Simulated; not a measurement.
# What PBE and HSE06 cost for ScSi63C64

The system is a supercell of composition ScSi63C64 with a charge of −1 per cell. A run at the HSE06 level (128 atoms, 1×1×1 shifted k mesh) took 53 s, on one NVIDIA H100 GPU and 4 threads of an AMD EPYC 7R13 (Zen 3), building on an earlier run. Every run below took under a minute.

Cell: 128 atoms, edges of 12.388 Å, angles of 60°, 10.50 Å³ per atom. Single points with forces, computed with an electronic-structure code. Settings: no spin polarisation. Each one ran with one NVIDIA H100 GPU and 4 threads of an AMD EPYC 7R13 (Zen 3).
- PBE (plane waves to 420 eV with PAW (an earlier set); 2×2×2 shifted mesh; started from an earlier run; also populations and analysis of states): 14 s; gap 1.49 eV, largest force 0.208 eV/Å
- r²SCAN (plane waves to 500 eV with PAW (an earlier set); 2×2×2 shifted mesh): 13 s; gap 1.83 eV, largest force 0.215 eV/Å
- HSE06 (plane waves to 420 eV with PAW (an earlier set); 1×1×1 shifted mesh; started from an earlier run; also populations and analysis of states): 53 s; gap 2.44 eV, largest force 0.104 eV/Å

No ratio to PBE is drawn for r²SCAN or HSE06, since the runs differ in settings.

Each time is the wall time of a single run on a shared host, where other jobs can slow it. Other jobs may have used the GPU too. The times of the program are those of a development build of December 2026. Gaps lie between the cell's highest filled and lowest empty level on the k mesh. Results belong to these settings; their convergence is not shown here.
